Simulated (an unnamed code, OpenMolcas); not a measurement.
# How long does CCSD(T) take for AlH3SO?

AlH3SO has 6 atoms, and is taken here as neutral and with spin multiplicity 1. A run at the CCSD(T)/def2-TZVPP level (157 basis functions) needed 9.0 s in the unnamed code, on 2 threads of an Intel Xeon Platinum 8375C (Ice Lake).

Neighbour distances include: Al–S 2.18 Å, Al–O 1.69 Å, S–H 1.34 Å, Al–H 1.57 Å. Single points, run with the unnamed code. Each run used 2 threads of an Intel Xeon Platinum 8375C (Ice Lake).

| Method | Basis | Energy (hartree) | Correlation energy (hartree) | HOMO–LUMO gap (eV) | Wall time | Notes |
| --- | --- | --- | --- | --- | --- | --- |
| BLYP-D4 | def2-TZVPP (157 functions) | −717.79932 | – | – | 1.3 s |  |
| PBE-D4 | def2-TZVPP (157 functions) | −717.41354 | – | – | 1.3 s |  |
| B97M-V | def2-TZVPP (157 functions) | −717.62335 | – | – | 4.2 s |  |
| r²SCAN-D4 | def2-TZVPP (157 functions) | −717.71378 | – | – | 2.3 s |  |
| HF | STO-3G (26 functions) | −707.83136 | – | – | 0.10 s |  |
| B3LYP-D4 | def2-TZVPP (157 functions) | −717.85421 | – | – | 1.4 s |  |
| PBE0-D4 | def2-TZVPP (157 functions) | −717.46985 | – | 7.21 | 1.6 s |  |
| ωB97M-V | def2-TZVPP (157 functions) | −717.73945 | – | – | 4.5 s |  |
| B2PLYP | def2-TZVPP (157 functions) | −717.51348 | – | – | 2.8 s | 11 frozen orbitals |
| MP2 | def2-QZVPP (287 functions) | −716.78358 | −0.54180 | – | 6.5 s | 11 frozen orbitals |
| RPA@PBE | def2-TZVPP (157 functions) | −717.00828 | −0.82726 | – | 2.3 s | 11 frozen orbitals |
| CCSD(T) | def2-TZVPP (157 functions) | −716.76814 | −0.54869 | – | 9.0 s | 11 frozen orbitals |

At the same numerical settings on the same kind of machine, B2PLYP/def2-TZVPP took about 2.1 times as long as PBE-D4/def2-TZVPP, RPA@PBE/def2-TZVPP about 1.8 times and CCSD(T)/def2-TZVPP about 6.9 times. No ratio to PBE-D4/def2-TZVPP is drawn for MP2/def2-QZVPP, since the runs differ in settings.

Another geometry was used too. Neighbour distances include: Al–S 2.19 Å, Al–O 1.69 Å, S–H 1.34 Å, Al–H 1.57 Å. Single points, computed with OpenMolcas 26.06. Hardware for each run: 1 thread of an Arm Neoverse V1.

| Method | Basis | Energy (hartree) | Correlation energy (hartree) | HOMO–LUMO gap (eV) | Dipole (D) | Notes |
| --- | --- | --- | --- | --- | --- | --- |
| BP86 | cc-pVTZ (140 functions) | −717.86426 | – | 5.29 | 1.66 | also forces |
| HF | def2-SVP (65 functions) | −715.89391 | – | 12.91 | 1.92 | also forces |
| PBE0 | def2-SVP (65 functions) | −717.14121 | – | 7.28 | 1.99 | also forces |
| MP2 | 6-31+G* (68 functions) | −716.47197 | −0.35554 | – | – | 11 frozen orbitals |
| CCSD(T) | def2-SVPD (98 functions) | −716.36288 | −0.45093 | – | – | 11 frozen orbitals; Cholesky decomposition |

The CCSD(T)/def2-TZVPP run was launched with `dft run in.yaml --threads 2 --pin off --events-out ev --progress --plain --max-ram 4352MiB`.

Times are wall-clock times, each measured once on a shared host, where other jobs can slow it. The times of the unnamed code are those of a development build of December 2026. Unless noted, its times include a search for a lower state from other starts. The results hold for the settings shown, and need not be converged.
